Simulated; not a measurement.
SrI2 at 2 levels of theory: results, times and hardware

The system is a crystal of composition SrI2. A relaxation of cell and atoms at the r²SCAN+rVV10 level (6 atoms, 6×6×2 k mesh) finished in 2.0 min, on 2 threads of an Intel Xeon Platinum 8488C (Sapphire Rapids). Every run below took under five minutes.

Starting cell: 6 atoms, space group P6_3mc, edges of 4.728, 4.728 and 14.105 Å, angles of 90°, 90° and 120°, 45.52 Å³ per atom. Relaxation of cell and atoms, run with an electronic-structure code. Further output: fields on a grid. Settings: plane waves to 500 eV with PAW; a 6×6×2 k mesh; no spin polarisation. r²SCAN+rVV10 took 2.0 min on 2 threads of an Intel Xeon Platinum 8488C (Sapphire Rapids). Result: relaxed volume 45.38 Å³/atom, gap 4.12 eV.

Starting cell: 6 atoms, space group P1, edges of 4.750, 4.710 and 14.106 Å, angles of 90.7°, 88.3° and 120.4°, 45.34 Å³ per atom. Relaxation of cell and atoms, run with an electronic-structure code. Further output: fields on a grid. Settings: plane waves to 420 eV with PAW; a 6×6×2 k mesh; no spin polarisation. PBEsol took 85 s on 2 threads of an Intel Xeon Platinum 8488C (Sapphire Rapids). Result: relaxed volume 45.49 Å³/atom, gap 3.69 eV.

The r²SCAN+rVV10 run was launched with:
    dft run input.yaml --threads 2 --pin off --max-ram 2211MiB --backend cpu --events-out ev --progress --plain --runs-dir out

Times are wall-clock times, each measured once on a host shared with other jobs, which makes it rough. The program was a development build of December 2026, and later builds may differ in speed. Gaps are read on the k mesh, which can miss the band edges. The results hold for the settings shown, and need not be converged.
